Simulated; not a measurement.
# Timings for FePt5: PBE, r²SCAN and more

The system is a crystal of composition FePt5. A run at the r²SCAN level (6 atoms, 18×18×4 k mesh) finished in 7.7 min, on 4 threads of an Intel Xeon at 2.5 GHz (Skylake/Cascade Lake).

Cell: 6 atoms, space group P-6m2, edges of 2.752, 2.752 and 13.929 Å, angles of 90°, 90° and 120°, 15.22 Å³ per atom. Single points with forces, stress, bands on a path, DOS, Bader charges, populations and fields on a grid, computed with an electronic-structure code. Settings: an 18×18×4 k mesh; spin-polarised. Each run used 4 threads of an Intel Xeon at 2.5 GHz (Skylake/Cascade Lake).

| Method | Basis | Gap (eV) | Pressure (GPa) | Largest force (eV/Å) | Net moment (μB) | Wall time | Notes |
| --- | --- | --- | --- | --- | --- | --- | --- |
| LDA | PAW, 420 eV | none | −15.2 | 0.129 | 3.51 | 3.9 min |  |
| PBE | PAW, 420 eV | none | 0.0 | 0.001 | 3.61 | 3.2 min | started from an earlier run |
| r²SCAN | PAW, 500 eV | none | −4.5 | 0.059 | 4.01 | 7.7 min |  |

No ratio to PBE is drawn for r²SCAN, since the runs differ in settings.

The r²SCAN run was launched with `dft run input.yaml --threads 4 --pin off --max-ram 8192MiB --backend cpu --events-out ev --progress --plain --runs-dir out`.

Times are wall-clock times, each measured once on a host shared with other jobs, which makes it rough. The times of the program are those of a development build of December 2026. With spin, its times can include a search for a lower state. Some runs may not have reached the lowest state. Results belong to these settings; their convergence is not shown here.
